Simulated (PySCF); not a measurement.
# ReO4: results and run times by method

ReO4 has 5 atoms, and is taken here with a charge of −2 and with spin multiplicity 2. A run at the PBE0-D3(BJ)/ma-def2-SVP level (108 basis functions) took 37 s in PySCF, on 1 thread of an Arm Neoverse V1. Every run below took under five minutes.

Neighbour distances: Re–O 1.76 Å. Single points, run with PySCF 2.14.0 (with in-house routines). Settings: ma-def2-SVP (108 functions); unrestricted; density fitting; core potential. Each one ran with 1 thread of an Arm Neoverse V1.

| Method | Energy (hartree) | Wall time |
| --- | --- | --- |
| M06-L | −379.09296 | 2.2 min |
| PBE0-D3(BJ) | −378.74691 | 37 s |

No cost ratio is given, since the runs differ in settings. The highest filled level lies above zero in at least one run, where the extra charge is then held only by the finite basis.

Times are wall-clock times, each measured once on a shared host, where other jobs can slow it. Results belong to these settings; their convergence is not shown here.
